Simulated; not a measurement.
# Timings for AlGeH5O2: r²SCAN, CCSD(T) and more

AlGeH5O2 has 9 atoms, and is taken here as neutral and with spin multiplicity 1. A run at the CCSD(T)/def2-SVP level (103 basis functions) finished in 8.4 s, on 2 threads of an Intel Xeon at 2.7 GHz. Every run below took under ten seconds.

Neighbour distances include: Al–Ge 2.96 Å, Ge–O 2.05 Å, Al–O 1.88 Å, Ge–H 1.59 Å. Single points, computed with an electronic-structure code. Hardware for each run: 2 threads of an Intel Xeon at 2.7 GHz.

| Method | Basis | Energy (hartree) | Correlation energy (hartree) | Wall time | Notes |
| --- | --- | --- | --- | --- | --- |
| MP2 | def2-TZVPP (222 functions) | −2470.92014 | −0.82191 | 6.3 s | 16 frozen orbitals |
| CCSD(T) | def2-SVP (103 functions) | −2470.27703 | −0.71781 | 8.4 s | 16 frozen orbitals |

No ratio is drawn from the two times, since the runs differ in settings.

Another geometry was used too. Neighbour distances include: Al–Ge 2.99 Å, Ge–O 2.10 Å, Al–O 1.80 Å, Ge–H 1.65 Å. Single point, computed with an electronic-structure code. Settings: def2-SVP (103 functions); no search from other starts. r²SCAN-D4 took 2.2 s on 2 threads of an Intel Xeon at 2.7 GHz. Result: energy −2472.40685 hartree.

The CCSD(T)/def2-SVP run was launched with `dft run input.yaml --threads 2 --pin off --max-ram 4350MiB --events-out events.jsonl --progress --plain --runs-dir runs`.

Times are wall-clock times, each measured once on a host shared with other jobs, which makes it rough. The times of the program are those of a development build of December 2026. Unless noted, its times include a search for a lower state from other starts. Results belong to these settings; their convergence is not shown here.
